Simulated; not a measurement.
# C3H19AlSi4: results and run times by method

C3H19AlSi4 has 27 atoms, and is taken here as neutral and with spin multiplicity 1. A run at the CCSD(T)/def2-TZVPP level (569 basis functions) finished in 55 s, on one NVIDIA H100 GPU and 4 threads of an AMD EPYC 7R13 (Zen 3). Every run below took under a minute.

Neighbour distances include: Si–Si 2.33 to 2.34 Å, Al–Si 2.65 Å, Al–C 1.95 to 2.12 Å, Si–H 1.49 Å. The geometry comes from a search for a transition state. Single points, computed with an electronic-structure code.

| Method | Basis | Energy (hartree) | Correlation energy (hartree) | HOMO–LUMO gap (eV) | Wall time | Hardware | Notes |
| --- | --- | --- | --- | --- | --- | --- | --- |
| LDA | def2-TZVPP (569 functions) | −1519.26867 | – | – | 4.4 s | 1 × NVIDIA H100 + 4 threads, AMD EPYC 7R13 (Zen 3) |  |
| PBE-D4 | def2-TZVPP (569 functions) | −1525.30251 | – | – | 3.6 s | 1 × NVIDIA H100 + 4 threads, AMD EPYC 7R13 (Zen 3) |  |
| B97M-V | def2-TZVPP (569 functions) | −1525.86651 | – | – | 4.6 s | 1 × NVIDIA H100 + 4 threads, AMD EPYC 7R13 (Zen 3) |  |
| r²SCAN-D4 | def2-TZVPP (569 functions) | −1526.00580 | – | – | 3.4 s | 1 × NVIDIA H100 + 4 threads, AMD EPYC 7R13 (Zen 3) |  |
| HF | STO-3G (79 functions) | −1504.67177 | – | – | 0.61 s | 4 threads, AMD EPYC 7R13 (Zen 3) |  |
| B3LYP-D4 | def2-TZVPP (569 functions) | −1526.37345 | – | – | 4.6 s | 1 × NVIDIA H100 + 4 threads, AMD EPYC 7R13 (Zen 3) |  |
| PBE0-D4 | def2-TZVPP (569 functions) | −1525.47014 | – | 5.76 | 3.4 s | 1 × NVIDIA H100 + 4 threads, AMD EPYC 7R13 (Zen 3) |  |
| ωB97M-V | def2-TZVPP (569 functions) | −1525.98084 | – | – | 6.0 s | 1 × NVIDIA H100 + 4 threads, AMD EPYC 7R13 (Zen 3) |  |
| B2PLYP | def2-TZVPP (569 functions) | −1525.45911 | – | – | 6.0 s | 1 × NVIDIA H100 + 4 threads, AMD EPYC 7R13 (Zen 3) | 28 frozen orbitals |
| MP2 | def2-QZVPP (1091 functions) | −1523.64367 | −1.26297 | – | 8.6 s | 1 × NVIDIA H100 + 4 threads, AMD EPYC 7R13 (Zen 3) | 28 frozen orbitals |
| RPA@PBE | def2-TZVPP (569 functions) | −1524.41231 | −2.19100 | – | 7.0 s | 1 × NVIDIA H100 + 4 threads, AMD EPYC 7R13 (Zen 3) | 28 frozen orbitals |
| CCSD(T) | def2-TZVPP (569 functions) | −1523.69915 | −1.36673 | – | 55 s | 1 × NVIDIA H100 + 4 threads, AMD EPYC 7R13 (Zen 3) | 28 frozen orbitals |

No ratio to PBE-D4/def2-TZVPP is drawn for the higher levels, because of different settings or a GPU on a shared host.

The CCSD(T)/def2-TZVPP run was launched with `dft run in.yaml --threads 4 --pin off --events-out ev --progress --plain --max-ram 46080MiB --backend cuda --devices 0, --max-vram 37GiB`.

Each time is the wall time of a single run on a shared host, where other jobs can slow it. Other jobs may have used the GPU too. The times of the program are those of a development build of December 2026. Unless noted, its times include a search for a lower state from other starts. Results belong to these settings; their convergence is not shown here.
